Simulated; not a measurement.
CH5GeN at 2 levels of theory: results, times and hardware

CH5GeN has 8 atoms, and is taken here as neutral and with spin multiplicity 1. A run at the r²SCAN-D4/def2-SVP level (85 basis functions) finished in 2.9 s, on 2 threads of an Intel Xeon at 2.5 GHz (Skylake/Cascade Lake). Every run below took under ten seconds.

Neighbour distances: Ge–N 2.38 Å, Ge–C 1.81 Å, N–H 1.01 Å, C–H 1.08 Å. Single points, computed with an electronic-structure code. Each run used 2 threads of an Intel Xeon at 2.5 GHz (Skylake/Cascade Lake).

Method     Basis                    Energy (hartree)  Wall time  Notes
r²SCAN-D4  def2-SVP (85 functions)  −2172.42549       2.9 s      no search from other starts
HF         STO-3G (33 functions)    −2145.68344       0.74 s

No ratio is drawn from the two times, since the runs differ in settings.

The r²SCAN-D4/def2-SVP run was launched with:
    dft run input.yaml --threads 2 --pin off --max-ram 4350MiB --events-out events.jsonl --progress --plain --runs-dir runs

Times are wall-clock times, each measured once on a host shared with other jobs, which makes it rough. The program was a development build of December 2026, and later builds may differ in speed. Unless noted, its times include a search for a lower state from other starts. Results belong to these settings; their convergence is not shown here.
